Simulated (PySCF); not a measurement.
C6H4ClFS: results and run times by method

C6H4ClFS (SMILES Fc1ccc(Cl)c(S)c1) has 13 atoms, and is taken here as neutral and with spin multiplicity 1. A run at the B3LYP/def2-SVP level (154 basis functions) took 18 s in PySCF, on 1 thread of an Arm Neoverse N1. Every run below took under a minute.

Neighbour distances include: C–Cl 1.74 Å, C–S 1.76 Å, C–F 1.34 Å, C–C 1.38 to 1.40 Å. NMR calculation, run with PySCF 2.14.0 (with in-house routines). Settings: pcSseg-1 (187 functions); density fitting; continuum solvent, chloroform. B97-2 took 47 s on 1 thread of an Arm Neoverse N1. Result: mean C shielding 51.5 ppm, mean H shielding 24.84 ppm, HOMO–LUMO gap 5.64 eV.

The geometry is the same as above. Single point, run with PySCF 2.14.0 (with in-house routines). Settings: def2-SVP (154 functions); density fitting; continuum solvent, chloroform. B3LYP took 18 s on 1 thread of an Arm Neoverse N1. Result: energy −1188.79050 hartree, HOMO–LUMO gap 5.51 eV, dipole 1.28 D.

Each time is the wall time of a single run on a shared host, where other jobs can slow it. The results hold for the settings shown, and need not be converged.
